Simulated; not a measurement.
# The cost of calculations on Na2IF

The system is a crystal of composition Na2IF. A run at the HSE06 level (4 atoms, 4×4×4 k mesh) finished in 37 s, on 4 threads of an Arm Neoverse V1. Every run below took under a minute.

Cell: 4 atoms, space group P4/mmm, edges of 4.195, 4.195 and 5.872 Å, angles of 90°, 25.84 Å³ per atom. Single points with forces, stress and bands on a path, run with an electronic-structure code. Settings: no spin polarisation. Hardware for each run: 4 threads of an Arm Neoverse V1.

| Method | Basis | k mesh | Gap (eV) | Pressure (GPa) | Wall time | Notes |
| --- | --- | --- | --- | --- | --- | --- |
| PBE | PAW, 420 eV | 6×6×4 | 4.01 | 0.5 | 1.6 s |  |
| r²SCAN | PAW, 500 eV | 6×6×4 | 4.72 | −0.2 | 4.4 s | also fields on a grid |
| HSE06 | PAW, 420 eV | 4×4×4 | 5.18 | 0.1 | 37 s |  |

No ratio to PBE is drawn for r²SCAN or HSE06, since the runs differ in settings.

The HSE06 run was launched with `dft run input.yaml --threads 4 --pin off --max-ram 3686MiB --backend cpu --events-out ev --progress --plain --runs-dir out`.

Times are wall-clock times, each measured once on a shared host, where other jobs can slow it. The times of the program are those of a development build of December 2026. Gaps are read on the k mesh, which can miss the band edges. The results hold for the settings shown, and need not be converged.
